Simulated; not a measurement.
# How long does CCSD(T) take for ZnB2Si?

ZnB2Si has 4 atoms, and is taken here as neutral and with spin multiplicity 1. A run at the CCSD(T)/def2-TZVP level (147 basis functions) took 2.0 min, on 1 thread of an Intel Xeon at 2.5 GHz (Skylake/Cascade Lake).

Neighbour distances: Zn–B 2.00 Å, B–Si 1.88 to 2.04 Å, B–B 1.50 Å. Single points, computed with an electronic-structure code. Hardware for each run: 1 thread of an Intel Xeon at 2.5 GHz (Skylake/Cascade Lake).

| Method | Basis | Energy (hartree) | Correlation energy (hartree) | HOMO–LUMO gap (eV) | Dipole (D) | Wall time | Notes |
| --- | --- | --- | --- | --- | --- | --- | --- |
| PBE0 | def2-TZVPD (168 functions) | −2117.98593 | – | 2.21 | 4.83 | 19 s | also forces |
| CCSD(T) | def2-TZVP (147 functions) | −2116.85325 | −0.95289 | – | – | 2.0 min | 12 frozen orbitals |

No cost ratio is given, since the runs differ in settings.

Another geometry was used too. Neighbour distances: Zn–B 1.98 Å, B–Si 1.86 to 2.10 Å, B–B 1.47 Å. Single point, run with an electronic-structure code. Settings: def2-SVP (77 functions); no search from other starts. r²SCAN-D4 took 4.2 s on 1 thread of an Intel Xeon at 2.5 GHz (Skylake/Cascade Lake). Result: energy −2117.94158 hartree.

The CCSD(T)/def2-TZVP run was launched with `dft run input.yaml --threads 1 --pin off --max-ram 2610MiB --events-out events.jsonl --progress --plain --runs-dir runs`.

Each time is the wall time of a single run on a shared host, where other jobs can slow it. The program was a development build of December 2026, and later builds may differ in speed. Unless noted, its times include a search for a lower state from other starts. Results belong to these settings; their convergence is not shown here.
